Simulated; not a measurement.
# C4H12AuPS at 11 levels of theory: results, times and hardware

C4H12AuPS (SMILES C[S][Au-][P+](C)(C)C) has 19 atoms, and is taken here as neutral and with spin multiplicity 1. A run at the CCSD(T)/def2-TZVPP level (432 basis functions) needed 41 s, on one NVIDIA H100 GPU and 4 threads of an AMD EPYC 7R13 (Zen 3). Every run below took under a minute.

Neighbour distances include: Au–S 2.29 Å, Au–P 2.27 Å, C–S 1.82 Å, C–P 1.82 Å. Single points, computed with an electronic-structure code. Settings: core potential. Each one ran with one NVIDIA H100 GPU and 4 threads of an AMD EPYC 7R13 (Zen 3).

| Method | Basis | Energy (hartree) | Correlation energy (hartree) | HOMO–LUMO gap (eV) | Dipole (D) | Wall time | Notes |
| --- | --- | --- | --- | --- | --- | --- | --- |
| LDA | def2-TZVPP (432 functions) | −1030.76795 | – | 3.00 | – | 10 s |  |
| revPBE-D4 | def2-TZVPP (432 functions) | −1035.06389 | – | 3.13 | – | 7.0 s |  |
| B97M-V | def2-TZVPP (432 functions) | −1034.91355 | – | 3.35 | – | 11 s |  |
| r²SCAN-D4 | def2-TZVPP (432 functions) | −1035.02925 | – | 3.50 | 7.61 | 8.0 s | also forces |
| HSE06-D4 | def2-TZVPP (432 functions) | −1034.63311 | – | 4.07 | – | 7.0 s |  |
| PBE0-D4 | def2-TZVPP (432 functions) | −1034.65931 | – | 4.82 | – | 8.5 s |  |
| ωB97X-V | def2-TZVPP (432 functions) | −1034.92086 | – | 8.72 | – | 10 s |  |
| PBE-QIDH | def2-TZVPP (432 functions) | −1034.33669 | – | – | – | 6.5 s | 14 frozen orbitals |
| MP2 | def2-QZVPP (816 functions) | −1033.57408 | −1.86322 | – | – | 12 s | 14 frozen orbitals |
| RPA@PBE | def2-TZVPP (432 functions) | −1034.21114 | −2.62264 | – | – | 7.0 s | 14 frozen orbitals |
| CCSD(T) | def2-TZVPP (432 functions) | −1033.48042 | −1.80008 | – | – | 41 s | 14 frozen orbitals |

No ratio to LDA/def2-TZVPP is drawn for the higher levels, because of different settings or a GPU on a shared host.

The CCSD(T)/def2-TZVPP run was launched with `dft run in.yaml --threads 4 --pin off --events-out ev --progress --plain --max-ram 66560MiB --backend cuda --devices 0, --max-vram 37GiB`.

Times are wall-clock times, each measured once on a host shared with other jobs, which makes it rough. Other jobs may have used the GPU too. The times of the program are those of a development build of December 2026. Unless noted, its times include a search for a lower state from other starts. The results hold for the settings shown, and need not be converged.
